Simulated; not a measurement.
How long does CCSD(T) take for C2HOSn?

C2HOSn (SMILES O=[C+][CH]=[Sn]) has 5 atoms, and is taken here with a charge of +1 and with spin multiplicity 1. A run at the CCSD(T)/def2-TZVPP level (157 basis functions) needed 66 s, on 1 thread of an Intel Xeon at 2.5 GHz (Skylake/Cascade Lake). Every run below took under five minutes.

Neighbour distances: Sn–C 2.09 Å, C–O 1.14 Å, C–C 1.34 Å, C–H 1.10 Å. Single points, computed with an electronic-structure code. Settings: core potential. Each run used 1 thread of an Intel Xeon at 2.5 GHz (Skylake/Cascade Lake).

Method   Basis                       Energy (hartree)  Correlation energy (hartree)  HOMO–LUMO gap (eV)  Wall time  Notes
PBE0     def2-TZVPD (179 functions)  −365.93927        –                             3.95                15 s       also forces
CCSD(T)  def2-TZVPP (157 functions)  −365.16297        −0.83585                      –                   66 s       7 frozen orbitals

No ratio is drawn from the two times, since the runs differ in settings.

Another geometry was used too. Neighbour distances: Sn–C 2.19 Å, C–O 1.14 Å, C–C 1.33 Å, C–H 1.11 Å. Single point, computed with an electronic-structure code. Settings: def2-SVP (73 functions); no search from other starts; core potential. r²SCAN-D4 took 2.6 s on 1 thread of an Intel Xeon at 2.5 GHz (Skylake/Cascade Lake). Result: energy −365.91790 hartree.

The CCSD(T)/def2-TZVPP run was launched with:
    dft run input.yaml --threads 1 --pin off --max-ram 2610MiB --events-out events.jsonl --progress --plain --runs-dir runs

Times are wall-clock times, each measured once on a shared host, where other jobs can slow it. The times of the program are those of a development build of December 2026. Unless noted, its times include a search for a lower state from other starts. Results belong to these settings; their convergence is not shown here.
